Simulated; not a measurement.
# How long does CCSD(T) take for CH3BrSSn?

CH3BrSSn (SMILES C[S][Sn][Br]) has 7 atoms, and is taken here as neutral and with spin multiplicity 1. A run at the CCSD(T)/def2-TZVPP level (213 basis functions) finished in 83 s, on 4 threads of an Intel Xeon Platinum 8488C (Sapphire Rapids).

Neighbour distances: Sn–Br 2.54 Å, Sn–S 2.41 Å, C–S 1.81 Å, C–H 1.09 Å. Single points, run with an electronic-structure code. Settings: core potential. Each run used 4 threads of an Intel Xeon Platinum 8488C (Sapphire Rapids).

| Method | Basis | Energy (hartree) | Correlation energy (hartree) | HOMO–LUMO gap (eV) | Dipole (D) | Wall time | Notes |
| --- | --- | --- | --- | --- | --- | --- | --- |
| BLYP-D4 | def2-TZVPP (213 functions) | −3226.65928 | – | 2.84 | – | 1.4 s |  |
| revPBE-D4 | def2-TZVPP (213 functions) | −3226.45107 | – | 2.95 | – | 1.4 s |  |
| B97M-V | def2-TZVPP (213 functions) | −3226.12220 | – | 3.16 | – | 6.5 s |  |
| r²SCAN-D4 | def2-TZVPP (213 functions) | −3226.70385 | – | 3.22 | 1.06 | 3.0 s | also forces |
| HSE06-D4 | def2-TZVPP (213 functions) | −3226.20805 | – | 3.81 | – | 2.6 s |  |
| PBE0-D4 | def2-TZVPP (213 functions) | −3226.21484 | – | 4.55 | – | 3.0 s |  |
| r²SCAN0-D4 | def2-TZVPP (213 functions) | −3226.66429 | – | 4.74 | – | 3.5 s |  |
| PBE-QIDH | def2-TZVPP (213 functions) | −3225.60602 | – | – | – | 4.1 s | 19 frozen orbitals |
| MP2 | def2-QZVPP (388 functions) | −3224.59192 | −1.49089 | – | – | 14 s | 19 frozen orbitals |
| RPA@PBE | def2-TZVPP (213 functions) | −3224.39316 | −1.41627 | – | – | 3.7 s | 19 frozen orbitals |
| CCSD(T) | def2-TZVPP (213 functions) | −3224.02620 | −0.98929 | – | – | 83 s | 19 frozen orbitals |

At the same numerical settings on the same kind of machine, PBE-QIDH/def2-TZVPP took about 2.8 times as long as BLYP-D4/def2-TZVPP, RPA@PBE/def2-TZVPP about 2.6 times and CCSD(T)/def2-TZVPP about 57 times. No ratio to BLYP-D4/def2-TZVPP is drawn for r²SCAN-D4/def2-TZVPP or MP2/def2-QZVPP, since the runs differ in settings.

The CCSD(T)/def2-TZVPP run was launched with `dft run in.yaml --threads 4 --pin off --events-out ev --progress --plain --max-ram 10444MiB`.

Times are wall-clock times, each measured once on a host shared with other jobs, which makes it rough. The times of the program are those of a development build of December 2026. Unless noted, its times include a search for a lower state from other starts. Results belong to these settings; their convergence is not shown here.
